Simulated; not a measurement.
# The cost of calculations on Au2H2

Au2H2 has 4 atoms, and is taken here with a charge of −1 and with spin multiplicity 4, which need not be its ground state. A run at the CCSD(T)/def2-TZVPD level (104 basis functions) finished in 56 s, on 4 threads of an Arm Neoverse V1, building on an earlier run. Every run below took under a minute.

Neighbour distances: Au–Au 2.78 Å, Au–H 1.82 Å. Single points, computed with an electronic-structure code. Settings: def2-TZVPD (104 functions); unrestricted; no search from other starts; core potential; started from an earlier run. Hardware for each run: 4 threads of an Arm Neoverse V1.

| Method | Energy (hartree) | Correlation energy (hartree) | Wall time | Notes |
| --- | --- | --- | --- | --- |
| PBE-D4 | −272.72659 | – | 1.4 s |  |
| revPBE-D4 | −272.82557 | – | 1.2 s |  |
| r²SCAN-D4 | −272.76669 | – | 3.3 s |  |
| HSE06-D4 | −272.62680 | – | 1.6 s |  |
| r²SCAN0-D4 | −272.63943 | – | 3.4 s |  |
| ωB97X-V | −272.54972 | – | 5.5 s |  |
| PBE-QIDH | −272.24791 | – | 2.5 s | no frozen orbitals |
| RPA@PBE | −271.82584 | −1.19618 | 2.3 s | no frozen orbitals |
| CCSD(T) | −271.56025 | −0.87878 | 56 s | no frozen orbitals |

No ratio to PBE-D4 is drawn for the higher levels, because of different settings or a start from an earlier run. The highest filled level lies above zero in at least one run, where the extra charge is then held only by the finite basis.

The CCSD(T) run was launched with `dft run in.yaml --threads 4 --pin off --events-out ev --progress --plain --max-ram 3916MiB`.

Each time is the wall time of a single run on a host shared with other jobs, which makes it rough. The program was a development build of December 2026, and later builds may differ in speed. Results belong to these settings; their convergence is not shown here.
